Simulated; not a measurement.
# Timings for Mo18SbHS35: PBE, HSE06 and more

The system is a supercell of composition Mo18SbHS35 with a charge of +1 per cell. A run at the HSE06 level (55 atoms, 1×1×1 shifted k mesh) needed 94 s, on one NVIDIA H100 GPU and 2 threads of an AMD EPYC 7R13 (Zen 3), building on an earlier run.

Cell: 55 atoms, edges of 9.367, 9.367 and 12.083 Å, angles of 90°, 90° and 120°, 16.69 Å³ per atom. Single points with forces, run with an electronic-structure code. Settings: a 1×1×1 shifted k mesh; spin-polarised; total moment held. Each run used one NVIDIA H100 GPU and 2 threads of an AMD EPYC 7R13 (Zen 3).

| Method | Basis | Gap (eV) | Largest force (eV/Å) | Net moment (μB) | Wall time | Notes |
| --- | --- | --- | --- | --- | --- | --- |
| PBE | PAW (an earlier set), 550 eV | 0.12 | 0.013 | 1.00 | 14 s |  |
| r²SCAN | PAW (an earlier set), 500 eV | 0.20 | 0.231 | 1.00 | 19 s |  |
| HSE06 | PAW (an earlier set), 420 eV | – | 0.583 | – | 94 s | started from an earlier run; also populations, field gradients and analysis of states |

No ratio to PBE is drawn for r²SCAN or HSE06, since the runs differ in settings. At one k point in this cell, the results of HSE06 may be off.

Each time is the wall time of a single run on a shared host, where other jobs can slow it. Other jobs may have used the GPU too. The times of the program are those of a development build of December 2026. With spin, its times can include a search for a lower state. Gaps lie between the cell's highest filled and lowest empty level on the k mesh. The 1×1×1 mesh is coarse, and a denser one would cost more. The results hold for the settings shown, and need not be converged.
